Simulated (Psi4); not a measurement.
# Timings for H2S3: TPSSh, MP3 and more

H2S3 has 5 atoms, and is taken here with a charge of −1 and with spin multiplicity 2. A run at the MP3/6-311+G** level (102 basis functions) finished in 26 s in Psi4, on 1 thread of an Intel Xeon Platinum 8259CL (Cascade Lake). Every run below took under five minutes.

Neighbour distances: S–S 2.05 Å, S–H 1.34 Å. Single points, computed with Psi4 1.11. Settings: 6-311+G** (102 functions); unrestricted. Each run used 1 thread of an Intel Xeon Platinum 8259CL (Cascade Lake).
- TPSSh (also forces): 80 s; energy −1195.84484 hartree
- DSD-PBEP86 (15 frozen orbitals; density fitting for correlation): 25 s; energy −1194.79700 hartree
- MP3 (15 frozen orbitals): 26 s; energy −1194.16964 hartree, correlation energy −0.44845 hartree

No ratio to TPSSh is drawn for DSD-PBEP86 or MP3, since the runs differ in settings. The highest filled level lies above zero in at least one run, where the extra charge is then held only by the finite basis.

The MP3 run was launched with `python job.py`.

Each time is the wall time of a single run on a shared host, where other jobs can slow it. The results hold for the settings shown, and need not be converged.
